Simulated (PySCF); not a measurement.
The cost of calculations on C4H5O

C4H5O (SMILES C1=CC[O+]=C1) has 10 atoms, and is taken here with a charge of +1 and with spin multiplicity 1. A TDDFT calculation at the PBE0/def2-SVPD level (143 basis functions) took 9.6 s in PySCF, on 1 thread of an Arm Neoverse V1. Every run below took under ten seconds.

Neighbour distances: C–O 1.28 to 1.43 Å, C–C 1.36 to 1.47 Å, C–H 1.09 to 1.11 Å. TDDFT calculation with polarisability, run with PySCF 2.14.0 (with in-house routines). Settings: def2-SVPD (143 functions); density fitting. PBE0 (6 singlets) took 9.6 s on 1 thread of an Arm Neoverse V1. Result: lowest singlet excitation 5.57 eV, HOMO–LUMO gap 6.13 eV.

Neighbour distances: C–O 1.28 to 1.43 Å, C–C 1.36 to 1.47 Å, C–H 1.09 to 1.11 Å. Single point, computed with PySCF 2.14.0 (with in-house routines). Settings: def2-TZVP (185 functions); density fitting. ωB97X-D3(BJ) took 7.2 s on 1 thread of an Arm Neoverse V1. Result: energy −230.52100 hartree, HOMO–LUMO gap 10.69 eV.

Each time is the wall time of a single run on a host shared with other jobs, which makes it rough. The results hold for the settings shown, and need not be converged.
